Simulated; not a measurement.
# C3HCl at 6 levels of theory: results, times and hardware

C3HCl has 5 atoms, and is taken here as neutral and with spin multiplicity 1. A run at the CCSD(T)/def2-TZVPP level (149 basis functions) took 22 s, on 2 threads of an Arm Neoverse V1.

Neighbour distances: C–Cl 1.54 to 2.06 Å, C–C 1.21 Å, C–H 1.07 Å. Single points, run with an electronic-structure code. Settings: def2-TZVPP (149 functions). Hardware for each run: 2 threads of an Arm Neoverse V1.
- PBE-D4: 1.5 s; energy −574.51361 hartree
- r²SCAN-D4: 3.2 s; energy −574.73464 hartree
- B3LYP-D4: 1.8 s; energy −574.85626 hartree
- PBE0-D4: 1.8 s; energy −574.53312 hartree, HOMO–LUMO gap 3.75 eV
- ωB97M-V: 6.0 s; energy −574.76336 hartree
- CCSD(T) (8 frozen orbitals): 22 s; energy −574.09112 hartree, correlation energy −0.72281 hartree

With matching settings and hardware, r²SCAN-D4 took about 2.1 times as long as PBE-D4, ωB97M-V about 4.0 times and CCSD(T) about 14 times.

The CCSD(T) run was launched with `dft run in.yaml --threads 2 --pin off --events-out ev --progress --plain --max-ram 4352MiB`.

Times are wall-clock times, each measured once on a host shared with other jobs, which makes it rough. The times of the program are those of a development build of December 2026. Unless noted, its times include a search for a lower state from other starts. Results belong to these settings; their convergence is not shown here.
